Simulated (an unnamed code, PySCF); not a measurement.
# C3H4O2: results and run times by method

C3H4O2 (SMILES COC=C=O) has 9 atoms, and is taken here as neutral and with spin multiplicity 1.

Neighbour distances: C–O 1.16 to 1.41 Å, C–C 1.30 Å, C–H 1.09 to 1.10 Å. Single points with forces, computed with PySCF 2.14.0. Hardware for each run: 1 thread of an Intel Xeon at 2.5 GHz (Skylake/Cascade Lake).

| Method | Basis | Energy (hartree) | HOMO–LUMO gap (eV) | Dipole (D) | Wall time | Notes |
| --- | --- | --- | --- | --- | --- | --- |
| BLYP | def2-SVP (90 functions) | −266.82716 | 2.52 | 2.09 | 57 s |  |
| TPSS | cc-pVDZ (90 functions) | −267.15758 | 2.74 | 2.07 | 97 s |  |
| HF | def2-SVP (90 functions) | −265.37660 | 12.49 | 2.86 | 15 s |  |
| B3LYP | 6-31G* (83 functions) | −267.09487 | 4.50 | 2.35 | 52 s | Cartesian functions |
| PBE0 | def2-SVP (90 functions) | −266.59783 | 4.97 | 2.35 | 57 s |  |

With matching settings and hardware, PBE0/def2-SVP took about as long as BLYP/def2-SVP. No ratio to BLYP/def2-SVP is drawn for TPSS/cc-pVDZ or B3LYP/6-31G*, since the runs differ in settings.

Another geometry was used too. Neighbour distances: C–O 1.18 to 1.42 Å, C–C 1.34 Å, C–H 1.11 to 1.12 Å. Single points, run with the unnamed code. Each one ran with 4 threads of an Arm Neoverse V1.

| Method | Basis | Energy (hartree) | Correlation energy (hartree) | Notes |
| --- | --- | --- | --- | --- |
| MP2 | def2-TZVPP (211 functions) | −266.63134 | −0.94213 | 5 frozen orbitals |
| CCSD(T) | def2-SVP (90 functions) | −266.19113 | −0.81748 | 5 frozen orbitals |

The CCSD(T)/def2-SVP run was launched with `dft run input.yaml --threads 4 --pin off --max-ram 8700MiB --events-out events.jsonl --progress --plain --runs-dir runs`.

Each time is the wall time of a single run on a host shared with other jobs, which makes it rough. The unnamed code was a development build of December 2026. Results belong to these settings; their convergence is not shown here.
